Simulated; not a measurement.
# The cost of calculations on Hf7SiO15

The system is a supercell of composition Hf7SiO15. A run at the HSE06 level (23 atoms, 1×1×1 shifted k mesh) took 9.4 s, on one NVIDIA H100 GPU and 2 threads of an AMD EPYC 7R13 (Zen 3). Every run below took under ten seconds.

Cell: 23 atoms, edges of 7.328 Å, angles of 121.1°, 121.1° and 88.2°, 11.90 Å³ per atom. Single points with forces, computed with an electronic-structure code. Settings: no spin polarisation. Each run used one NVIDIA H100 GPU and 2 threads of an AMD EPYC 7R13 (Zen 3).

| Method | Basis | k mesh | Gap (eV) | Largest force (eV/Å) | Wall time |
| --- | --- | --- | --- | --- | --- |
| PBE | PAW (an earlier set), 420 eV | 2×2×2 shifted | 0.57 | 0.448 | 4.1 s |
| r²SCAN | PAW (an earlier set), 500 eV | 1×1×1 shifted | 1.16 | 0.262 | 3.8 s |
| HSE06 | PAW (an earlier set), 420 eV | 1×1×1 shifted | 1.71 | 0.336 | 9.4 s |

No ratio to PBE is drawn for r²SCAN or HSE06, since the runs differ in settings. At one k point in this cell, the results of HSE06 may be off.

Times are wall-clock times, each measured once on a host shared with other jobs, which makes it rough. Other jobs may have used the GPU too. The program was a development build of December 2026, and later builds may differ in speed. Gaps lie between the cell's highest filled and lowest empty level on the k mesh. The 1×1×1 mesh is coarse, and a denser one would cost more. The results hold for the settings shown, and need not be converged.
